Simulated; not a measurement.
# C5H8Ge: results and run times by method

C5H8Ge (SMILES C#C[C]1([GeH3])CC1) has 14 atoms, and is taken here as neutral and with spin multiplicity 1. A run at the CCSD(T)/def2-SVP level (142 basis functions) took 17 s, on 2 threads of an Intel Xeon 6975P-C (Granite Rapids). Every run below took under a minute.

Neighbour distances: Ge–C 1.97 Å, C–C 1.21 to 1.53 Å, Ge–H 1.54 to 1.55 Å, C–H 1.07 to 1.09 Å. Single points, run with an electronic-structure code. Each run used 2 threads of an Intel Xeon 6975P-C (Granite Rapids).
- MP2 (def2-TZVPP, 315 functions; 14 frozen orbitals): 9.3 s; energy −2270.39353 hartree, correlation energy −1.06857 hartree
- CCSD(T) (def2-SVP, 142 functions; 14 frozen orbitals): 17 s; energy −2269.83272 hartree, correlation energy −0.98196 hartree

No ratio is drawn from the two times, since the runs differ in settings.

Another geometry was used too. Neighbour distances: Ge–C 1.97 Å, C–C 1.20 to 1.51 Å, Ge–H 1.49 to 1.50 Å, C–H 1.05 to 1.08 Å. Single point, run with an electronic-structure code. Settings: def2-SVP (142 functions); no search from other starts. r²SCAN-D4 took 1.6 s on 2 threads of an Intel Xeon 6975P-C (Granite Rapids). Result: energy −2271.70359 hartree, HOMO–LUMO gap 6.38 eV.

The CCSD(T)/def2-SVP run was launched with `dft run input.yaml --threads 2 --pin off --max-ram 5220MiB --events-out events.jsonl --progress --plain --runs-dir runs`.

Each time is the wall time of a single run on a host shared with other jobs, which makes it rough. The times of the program are those of a development build of December 2026. Unless noted, its times include a search for a lower state from other starts. The results hold for the settings shown, and need not be converged.
